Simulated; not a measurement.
# Timings for CGe3: PBE, PBE0 and more

CGe3 has 4 atoms, and is taken here with a charge of −1 and with spin multiplicity 2. A run at the PBE0-D4/def2-TZVPD level (199 basis functions) finished in 8.0 s, on 4 threads of an Arm Neoverse V2.

Neighbour distances: Ge–Ge 2.61 Å, Ge–C 1.87 to 2.07 Å. Single points, computed with an electronic-structure code. Settings: def2-TZVPD (199 functions); unrestricted; no search from other starts. Hardware for each run: 4 threads of an Arm Neoverse V2.
- PBE-D4 (started from an earlier run): 4.0 s; energy −6268.17935 hartree
- r²SCAN-D4 (started from an earlier run): 11 s; energy −6269.10361 hartree
- PBE0-D4: 8.0 s; energy −6268.32205 hartree

No ratio to PBE-D4 is drawn for r²SCAN-D4 or PBE0-D4, because of different settings or a start from an earlier run. The highest filled level lies above zero in at least one run, where the extra charge is then held only by the finite basis.

The PBE0-D4 run was launched with `dft run in.yaml --threads 4 --pin off --events-out ev --progress --plain --max-ram 4787MiB`.

Times are wall-clock times, each measured once on a shared host, where other jobs can slow it. The times of the program are those of a development build of December 2026. The results hold for the settings shown, and need not be converged.
